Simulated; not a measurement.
# Ga3AlO4: results and run times by method

The system is a crystal of composition Ga3AlO4. A relaxation of cell and atoms at the r²SCAN level (8 atoms, 8×8×8 k mesh) finished in 53 s, on 2 threads of a virtual AMD Turin (Zen 5). Every run below took under a minute.

Starting cell: 8 atoms, space group P-43m, edges of 4.760 Å, angles of 90°, 13.48 Å³ per atom. Relaxation of cell and atoms, run with an electronic-structure code. Settings: plane waves to 500 eV with PAW; an 8×8×8 k mesh; no spin polarisation. r²SCAN took 53 s on 2 threads of a virtual AMD Turin (Zen 5). Result: relaxed volume 13.54 Å³/atom, no gap.

Starting cell: 8 atoms, space group P-43m, edges of 4.437 Å, angles of 90°, 10.92 Å³ per atom. Relaxation of cell and atoms, run with an electronic-structure code. Settings: plane waves to 420 eV with PAW; a 4×4×4 k mesh; no spin polarisation. PBE took 18 s on 2 threads of an AMD EPYC 7R43 (Zen 3). Result: relaxed volume 14.17 Å³/atom, no gap.

The r²SCAN run was launched with `dft run input.yaml --threads 2 --pin off --max-ram 5120MiB --backend cpu --events-out ev --progress --plain --runs-dir out`.

Times are wall-clock times, each measured once on a host shared with other jobs, which makes it rough. The times of the program are those of a development build of December 2026. Results belong to these settings; their convergence is not shown here.
